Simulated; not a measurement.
# How long does CCSD(T) take for BSiH4F3?

BSiH4F3 has 9 atoms, and is taken here as neutral and with spin multiplicity 1. A run at the CCSD(T)/def2-TZVPP level (222 basis functions) finished in 1.9 min, on 4 threads of an Arm Neoverse V1. Every run below took under five minutes.

Neighbour distances: B–Si 2.21 Å, B–F 1.33 to 1.64 Å, Si–H 1.48 Å. No bond of normal length joins BSiH3F3 and H, which come within 1.11 Å. The geometry comes from a search for a transition state. Single points, computed with an electronic-structure code. Each run used 4 threads of an Arm Neoverse V1.

| Method | Basis | Energy (hartree) | Correlation energy (hartree) | HOMO–LUMO gap (eV) | Wall time | Notes |
| --- | --- | --- | --- | --- | --- | --- |
| BLYP-D4 | def2-TZVPP (222 functions) | −616.46907 | – | – | 1.6 s |  |
| PBE-D4 | def2-TZVPP (222 functions) | −616.02892 | – | – | 1.6 s |  |
| B97M-V | def2-TZVPP (222 functions) | −616.32516 | – | – | 7.5 s |  |
| r²SCAN-D4 | def2-TZVPP (222 functions) | −616.33720 | – | – | 3.0 s |  |
| HF | STO-3G (33 functions) | −606.41199 | – | – | 0.10 s |  |
| B3LYP-D4 | def2-TZVPP (222 functions) | −616.53571 | – | – | 1.9 s |  |
| PBE0-D4 | def2-TZVPP (222 functions) | −616.05751 | – | 7.71 | 2.3 s |  |
| ωB97M-V | def2-TZVPP (222 functions) | −616.38178 | – | – | 7.0 s |  |
| PBE-QIDH | def2-TZVPP (222 functions) | −615.92811 | – | – | 4.4 s | 9 frozen orbitals |
| MP2 | def2-QZVPP (418 functions) | −615.58940 | −1.10665 | – | 15 s | 9 frozen orbitals |
| RPA@PBE | def2-TZVPP (222 functions) | −615.98527 | −1.59780 | – | 3.9 s | 9 frozen orbitals |
| CCSD(T) | def2-TZVPP (222 functions) | −615.53445 | −1.07504 | – | 1.9 min | 9 frozen orbitals |

With matching settings and hardware, PBE-QIDH/def2-TZVPP took about 2.8 times as long as PBE-D4/def2-TZVPP, RPA@PBE/def2-TZVPP about 2.4 times and CCSD(T)/def2-TZVPP about 70 times. No ratio to PBE-D4/def2-TZVPP is drawn for MP2/def2-QZVPP, since the runs differ in settings.

The CCSD(T)/def2-TZVPP run was launched with `dft run in.yaml --threads 4 --pin off --events-out ev --progress --plain --max-ram 9574MiB`.

Times are wall-clock times, each measured once on a host shared with other jobs, which makes it rough. The program was a development build of December 2026, and later builds may differ in speed. Unless noted, its times include a search for a lower state from other starts. Results belong to these settings; their convergence is not shown here.
